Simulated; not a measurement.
# SiPH2SCl: results and run times by method

SiPH2SCl (SMILES Cl[SiH]1PS1) has 6 atoms, and is taken here as neutral and with spin multiplicity 1. A run at the CCSD(T)/def2-TZVPP level (196 basis functions) finished in 39 s, on 2 threads of an Arm Neoverse V2.

Neighbour distances include: Si–Cl 2.04 Å, P–S 2.20 Å, Si–S 2.08 Å, Si–P 2.20 Å. Single points, computed with an electronic-structure code. Hardware for each run: 2 threads of an Arm Neoverse V2.

| Method | Basis | Energy (hartree) | Correlation energy (hartree) | HOMO–LUMO gap (eV) | Dipole (D) | Wall time | Notes |
| --- | --- | --- | --- | --- | --- | --- | --- |
| BLYP-D4 | def2-TZVPP (196 functions) | −1490.57231 | – | 4.04 | – | 2.0 s |  |
| revPBE-D4 | def2-TZVPP (196 functions) | −1490.30977 | – | 4.12 | – | 2.1 s |  |
| B97M-V | def2-TZVPP (196 functions) | −1490.19200 | – | 4.66 | – | 11 s |  |
| r²SCAN-D4 | def2-TZVPP (196 functions) | −1490.46395 | – | 4.51 | 0.93 | 5.5 s | also forces |
| HSE06-D4 | def2-TZVPP (196 functions) | −1490.00917 | – | 5.34 | – | 3.5 s |  |
| PBE0-D4 | def2-TZVPP (196 functions) | −1490.03779 | – | 6.11 | – | 3.1 s |  |
| r²SCAN0-D4 | def2-TZVPP (196 functions) | −1490.44694 | – | 6.37 | – | 5.5 s |  |
| B2PLYP | def2-TZVPP (196 functions) | −1490.06475 | – | – | – | 4.9 s | 20 frozen orbitals |
| MP2 | def2-QZVPP (340 functions) | −1488.71215 | −0.68193 | – | – | 13 s | 20 frozen orbitals |
| RPA@PBE | def2-TZVPP (196 functions) | −1488.99394 | −1.06257 | – | – | 3.9 s | 20 frozen orbitals |
| CCSD(T) | def2-TZVPP (196 functions) | −1488.69682 | −0.70892 | – | – | 39 s | 20 frozen orbitals |

With matching settings and hardware, B2PLYP/def2-TZVPP took about 2.4 times as long as BLYP-D4/def2-TZVPP, RPA@PBE/def2-TZVPP about 1.9 times and CCSD(T)/def2-TZVPP about 19 times. No ratio to BLYP-D4/def2-TZVPP is drawn for r²SCAN-D4/def2-TZVPP or MP2/def2-QZVPP, since the runs differ in settings.

The CCSD(T)/def2-TZVPP run was launched with `dft run in.yaml --threads 2 --pin off --events-out ev --progress --plain --max-ram 4352MiB`.

Each time is the wall time of a single run on a shared host, where other jobs can slow it. The times of the program are those of a development build of December 2026. Unless noted, its times include a search for a lower state from other starts. The results hold for the settings shown, and need not be converged.
